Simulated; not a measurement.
# Timings for Ti4AlN3: PBE and r²SCAN

The system is a crystal of composition Ti4AlN3. A relaxation of cell and atoms at the r²SCAN level (16 atoms, 12×12×2 k mesh) finished in 5.4 min, on 1 thread of an Arm Neoverse V1. Every run below took under ten minutes.

Starting cell: 16 atoms, space group P6_3/mmc, edges of 2.985, 2.985 and 23.416 Å, angles of 90°, 90° and 120°, 11.29 Å³ per atom. Relaxations of cell and atoms, run with an electronic-structure code. Settings: a 12×12×2 k mesh; no spin polarisation. Hardware for each run: 1 thread of an Arm Neoverse V1.

| Method | Basis | Relaxed volume (Å³/atom) | Gap (eV) | Wall time |
| --- | --- | --- | --- | --- |
| PBE | PAW, 420 eV | 11.38 | none | 4.5 min |
| r²SCAN | PAW, 500 eV | 11.25 | none | 5.4 min |

No ratio is drawn from the two times, since the runs differ in settings.

The r²SCAN run was launched with `dft run input.yaml --threads 1 --pin off --max-ram 2560MiB --backend cpu --events-out ev --progress --plain --runs-dir out`.

Times are wall-clock times, each measured once on a shared host, where other jobs can slow it. The program was a development build of December 2026, and later builds may differ in speed. The results hold for the settings shown, and need not be converged.
